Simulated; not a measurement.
# Sn3F2 at 2 levels of theory: results, times and hardware

The system is a crystal of composition Sn3F2. A run at the r²SCAN level (5 atoms, 12×12×4 k mesh) needed 35 s, on 1 thread of an Intel Xeon Platinum 8259CL (Cascade Lake). Every run below took under five minutes.

Cell: 5 atoms, space group P-3m1, edges of 3.665, 3.665 and 12.007 Å, angles of 90°, 90° and 120°, 27.94 Å³ per atom. Single points with forces and stress, run with an electronic-structure code. Settings: a 12×12×4 k mesh; no spin polarisation. Each one ran with 1 thread of an Intel Xeon Platinum 8259CL (Cascade Lake).
- PBE (plane waves to 420 eV with PAW; also bands on a path, DOS, Bader charges, populations and fields on a grid): 1.7 min; no gap, pressure 0.0 GPa, largest force 0.001 eV/Å
- r²SCAN (plane waves to 500 eV with PAW): 35 s; no gap, pressure −1.4 GPa, largest force 0.210 eV/Å

No cost ratio is given, since the runs differ in settings.

The r²SCAN run was launched with `dft run input.yaml --threads 1 --pin off --max-ram 2560MiB --backend cpu --events-out ev --progress --plain --runs-dir out`.

Each time is the wall time of a single run on a shared host, where other jobs can slow it. The times of the program are those of a development build of December 2026. Results belong to these settings; their convergence is not shown here.
